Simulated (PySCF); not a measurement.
# C4H3FO at 2 levels of theory: results, times and hardware

C4H3FO (SMILES O=C1C=C(F)C1) has 9 atoms, and is taken here as neutral and with spin multiplicity 1. A run at the B3LYP/def2-TZVP level (204 basis functions) took 6.6 s in PySCF, on 1 thread of an AMD EPYC 7B13 (Zen 3).

Neighbour distances: C–F 1.32 Å, C–O 1.19 Å, C–C 1.34 to 1.55 Å, C–H 1.07 to 1.09 Å. NMR calculation, computed with PySCF 2.14.0 (with in-house routines). Settings: pcSseg-1 (117 functions); density fitting. PBE0 took 5.3 s on 1 thread of an AMD EPYC 7B13 (Zen 3). Result: mean C shielding 49.4 ppm, mean H shielding 27.78 ppm, HOMO–LUMO gap 6.24 eV.

The geometry is the same as above. Single point, run with PySCF 2.14.0 (with in-house routines). Settings: def2-TZVP (204 functions); density fitting. B3LYP took 6.6 s on 1 thread of an AMD EPYC 7B13 (Zen 3). Result: energy −329.36827 hartree, HOMO–LUMO gap 5.75 eV, dipole 2.34 D.

Each time is the wall time of a single run on a host shared with other jobs, which makes it rough. The results hold for the settings shown, and need not be converged.
